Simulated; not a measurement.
# C6H4S2 at 3 levels of theory: results, times and hardware

C6H4S2 (SMILES C#Cc1cscc1S) has 12 atoms, and is taken here as neutral and with spin multiplicity 1. A run at the CCSD(T)/def2-SVP level (140 basis functions) took 43 s, on 2 threads of an Arm Neoverse V2. Every run below took under a minute.

Neighbour distances: C–S 1.72 to 1.77 Å, C–C 1.21 to 1.45 Å, S–H 1.35 Å, C–H 1.07 to 1.09 Å. Single points, run with an electronic-structure code. Each one ran with 2 threads of an Arm Neoverse V2.

| Method | Basis | Energy (hartree) | Correlation energy (hartree) | Wall time | Notes |
| --- | --- | --- | --- | --- | --- |
| MP2 | def2-TZVPP (326 functions) | −1025.89484 | −1.27992 | 17 s | 16 frozen orbitals |
| CCSD(T) | def2-SVP (140 functions) | −1025.20943 | −1.12919 | 43 s | 16 frozen orbitals |

No cost ratio is given, since the runs differ in settings.

Another geometry was used too. Neighbour distances: C–S 1.71 to 1.76 Å, C–C 1.20 to 1.43 Å, S–H 1.33 Å, C–H 1.05 to 1.07 Å. Single point, run with an electronic-structure code. Settings: def2-SVP (140 functions); no search from other starts. r²SCAN-D4 took 3.9 s on 2 threads of an Arm Neoverse V2. Result: energy −1026.73961 hartree, HOMO–LUMO gap 3.82 eV.

The CCSD(T)/def2-SVP run was launched with `dft run input.yaml --threads 2 --pin off --max-ram 5220MiB --events-out events.jsonl --progress --plain --runs-dir runs`.

Each time is the wall time of a single run on a host shared with other jobs, which makes it rough. The times of the program are those of a development build of December 2026. Unless noted, its times include a search for a lower state from other starts. The results hold for the settings shown, and need not be converged.
